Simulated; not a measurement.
# CH3AlF at 6 levels of theory: results, times and hardware

CH3AlF (SMILES F[CH+][AlH2]) has 6 atoms, and is taken here with a charge of +1 and with spin multiplicity 1. A run at the CCSD(T)/def2-TZVPP level (146 basis functions) took 11 s, on 2 threads of an Arm Neoverse V2. Every run below took under a minute.

Neighbour distances: Al–C 2.09 Å, C–F 1.26 Å, Al–H 1.56 Å, C–H 1.10 Å. Single points, computed with an electronic-structure code. Settings: def2-TZVPP (146 functions). Each one ran with 2 threads of an Arm Neoverse V2.

| Method | Energy (hartree) | Correlation energy (hartree) | HOMO–LUMO gap (eV) | Wall time | Notes |
| --- | --- | --- | --- | --- | --- |
| PBE-D4 | −381.57090 | – | – | 1.1 s |  |
| r²SCAN-D4 | −381.75919 | – | – | 2.5 s |  |
| B3LYP-D4 | −381.88786 | – | – | 1.4 s |  |
| PBE0-D4 | −381.59440 | – | 4.62 | 1.2 s |  |
| ωB97M-V | −381.79341 | – | – | 4.6 s |  |
| CCSD(T) | −381.18248 | −0.49693 | – | 11 s | 7 frozen orbitals |

On like hardware and at like settings, r²SCAN-D4 took about 2.1 times as long as PBE-D4, ωB97M-V about 4.0 times and CCSD(T) about 9.6 times.

The CCSD(T) run was launched with `dft run in.yaml --threads 2 --pin off --events-out ev --progress --plain --max-ram 4352MiB`.

Times are wall-clock times, each measured once on a host shared with other jobs, which makes it rough. The program was a development build of December 2026, and later builds may differ in speed. Unless noted, its times include a search for a lower state from other starts. The results hold for the settings shown, and need not be converged.
